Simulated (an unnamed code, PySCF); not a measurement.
# What CCSD(T) cost for C4H4O3

C4H4O3 (SMILES Cc1coc(=O)o1) has 11 atoms, and is taken here as neutral and with spin multiplicity 1. A run at the CCSD(T)/def2-SVP level (118 basis functions) finished in 19 s in the unnamed code, on 2 threads of an Intel Xeon at 2.7 GHz.

Neighbour distances: C–O 1.19 to 1.39 Å, C–C 1.34 to 1.48 Å, C–H 1.09 to 1.10 Å. Single points, computed with the unnamed code. Each one ran with 2 threads of an Intel Xeon at 2.7 GHz.
- PBE0 (def2-SVPD, 181 functions; also forces): 7.8 s; energy −379.82721 hartree, HOMO–LUMO gap 7.20 eV, dipole 5.23 D
- MP2 (def2-TZVPP, 273 functions; 7 frozen orbitals): 9.6 s; energy −379.85580 hartree, correlation energy −1.31869 hartree
- CCSD(T) (def2-SVP, 118 functions; 7 frozen orbitals): 19 s; energy −379.21937 hartree, correlation energy −1.13002 hartree

No ratio to PBE0/def2-SVPD is drawn for MP2/def2-TZVPP or CCSD(T)/def2-SVP, since the runs differ in settings.

Another geometry was used too. Neighbour distances: C–O 1.19 to 1.38 Å, C–C 1.34 to 1.48 Å, C–H 1.07 to 1.09 Å. TDDFT calculations with polarisability, run with PySCF 2.14.0 (with in-house routines). Settings: density fitting. Hardware for each run: 1 thread of an Arm Neoverse V2.
- OPBE (IGLO-II, 178 functions; 1 singlet): lowest singlet excitation 6.22 eV, HOMO–LUMO gap 5.10 eV
- PBE0 (def2-SVPD, 181 functions; 6 singlets and 2 triplets): lowest singlet excitation 6.31 eV, HOMO–LUMO gap 7.22 eV

Neighbour distances: C–O 1.19 to 1.38 Å, C–C 1.34 to 1.48 Å, C–H 1.07 to 1.09 Å. Single point, computed with the unnamed code. Settings: def2-SVP (118 functions); no search from other starts. r²SCAN-D4 took 1.9 s on 2 threads of an Intel Xeon at 2.7 GHz. Result: energy −380.01877 hartree.

The CCSD(T)/def2-SVP run was launched with `dft run input.yaml --threads 2 --pin off --max-ram 4350MiB --events-out events.jsonl --progress --plain --runs-dir runs`.

Each time is the wall time of a single run on a shared host, where other jobs can slow it. The unnamed code was a development build of December 2026, and later builds may differ in speed. Unless noted, its times include a search for a lower state from other starts. The results hold for the settings shown, and need not be converged.
